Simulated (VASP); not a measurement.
# Timings for CuO4: PBEsol and r²SCAN

The system is a crystal of composition CuO4. A run at the r²SCAN+U level (5 atoms, 6×6×6 k mesh) finished in 3.5 min in VASP, with 1 MPI rank on an Intel Xeon.

Cell: 5 atoms, space group Pm-3m, edges of 3.736 Å, angles of 90°, 10.43 Å³ per atom. Single point with populations, run with VASP 6.6.1. Settings: plane waves to 600 eV with PAW (Cu, O); a 10×10×10 k mesh; spin-polarised. PBEsol took 9.7 min with 1 MPI rank on an Intel Xeon Platinum 8481C (Sapphire Rapids). Result: no gap, pressure −8.6 GPa.

Another cell: 5 atoms, space group Pm-3m, edges of 3.818 Å, angles of 90°, 11.13 Å³ per atom. Single point with populations, run with VASP 6.6.1. Settings: plane waves to 660 eV with PAW (Cu, O); a 6×6×6 k mesh; spin-polarised. r²SCAN+U (U = 3.5 eV on Cu) took 3.5 min with 1 MPI rank on an Intel Xeon. Result: no gap, pressure −15.0 GPa.

The time of r²SCAN+U includes a first step with PBE, which took 91 s.

Each step of the r²SCAN+U run was launched with `mpirun -np 1 vasp_std > vasp.out`.

Times are wall-clock times, each measured once on a host shared with other jobs, which makes it rough. Results belong to these settings; their convergence is not shown here.
